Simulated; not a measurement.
# CB2Si: results and run times by method

CB2Si (SMILES B1=C2B=[Si]12) has 4 atoms, and is taken here as neutral and with spin multiplicity 1. A run at the CCSD(T)/def2-TZVPP level (135 basis functions) took 16 s, on 1 thread of an Arm Neoverse V1. Every run below took under a minute.

Neighbour distances: Si–C 2.23 Å, B–Si 2.02 Å, B–C 1.44 Å. Single points, run with an electronic-structure code. Each run used 1 thread of an Arm Neoverse V1.
- PBE0 (def2-TZVPD, 154 functions; also forces): 5.4 s; energy −376.87116 hartree, HOMO–LUMO gap 3.46 eV, dipole 0.67 D
- CCSD(T) (def2-TZVPP, 135 functions; 8 frozen orbitals): 16 s; energy −376.45603 hartree, correlation energy −0.49915 hartree

No cost ratio is given, since the runs differ in settings.

The CCSD(T)/def2-TZVPP run was launched with `dft run input.yaml --threads 1 --pin off --max-ram 2610MiB --events-out events.jsonl --progress --plain --runs-dir runs`.

Each time is the wall time of a single run on a shared host, where other jobs can slow it. The program was a development build of December 2026, and later builds may differ in speed. Unless noted, its times include a search for a lower state from other starts. Results belong to these settings; their convergence is not shown here.
